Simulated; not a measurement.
# The cost of calculations on Si2H8O

Si2H8O has 11 atoms, and is taken here as neutral and with spin multiplicity 1. A run at the CCSD(T)/def2-TZVPP level (227 basis functions) took 50 s, on 4 threads of an Arm Neoverse V1. Every run below took under a minute.

Neighbour distances include: Si–Si 2.35 Å, Si–O 1.65 Å, Si–H 1.48 to 1.49 Å, O–H 0.96 Å. No bond of normal length joins Si2H6O and H2, which come within 2.85 Å. The geometry need not be a minimum. Single points, computed with an electronic-structure code. Each run used 4 threads of an Arm Neoverse V1.

| Method | Basis | Energy (hartree) | Correlation energy (hartree) | HOMO–LUMO gap (eV) | Wall time | Notes |
| --- | --- | --- | --- | --- | --- | --- |
| LDA | def2-TZVPP (227 functions) | −656.12324 | – | – | 0.95 s |  |
| PBE-D4 | def2-TZVPP (227 functions) | −658.67942 | – | – | 1.4 s |  |
| B97M-V | def2-TZVPP (227 functions) | −658.90186 | – | – | 7.0 s |  |
| r²SCAN-D4 | def2-TZVPP (227 functions) | −658.97940 | – | – | 3.0 s |  |
| HF | STO-3G (31 functions) | −649.66003 | – | – | 0.10 s |  |
| B3LYP-D4 | def2-TZVPP (227 functions) | −659.14097 | – | – | 1.7 s |  |
| PBE0-D4 | def2-TZVPP (227 functions) | −658.74392 | – | 7.43 | 1.9 s |  |
| ωB97M-V | def2-TZVPP (227 functions) | −658.97790 | – | – | 6.5 s |  |
| B2PLYP | def2-TZVPP (227 functions) | −658.77413 | – | – | 3.5 s | 11 frozen orbitals |
| MP2 | def2-QZVPP (437 functions) | −658.04038 | −0.57148 | – | 13 s | 11 frozen orbitals |
| RPA@PBE | def2-TZVPP (227 functions) | −658.36561 | −0.96765 | – | 3.4 s | 11 frozen orbitals |
| CCSD(T) | def2-TZVPP (227 functions) | −658.04794 | −0.60179 | – | 50 s | 11 frozen orbitals |

With matching settings and hardware, B2PLYP/def2-TZVPP took about 2.4 times as long as PBE-D4/def2-TZVPP, RPA@PBE/def2-TZVPP about 2.3 times and CCSD(T)/def2-TZVPP about 34 times. No ratio to PBE-D4/def2-TZVPP is drawn for MP2/def2-QZVPP, since the runs differ in settings.

The CCSD(T)/def2-TZVPP run was launched with `dft run in.yaml --threads 4 --pin off --events-out ev --progress --plain --max-ram 9574MiB`.

Times are wall-clock times, each measured once on a shared host, where other jobs can slow it. The program was a development build of December 2026, and later builds may differ in speed. Unless noted, its times include a search for a lower state from other starts. The results hold for the settings shown, and need not be converged.
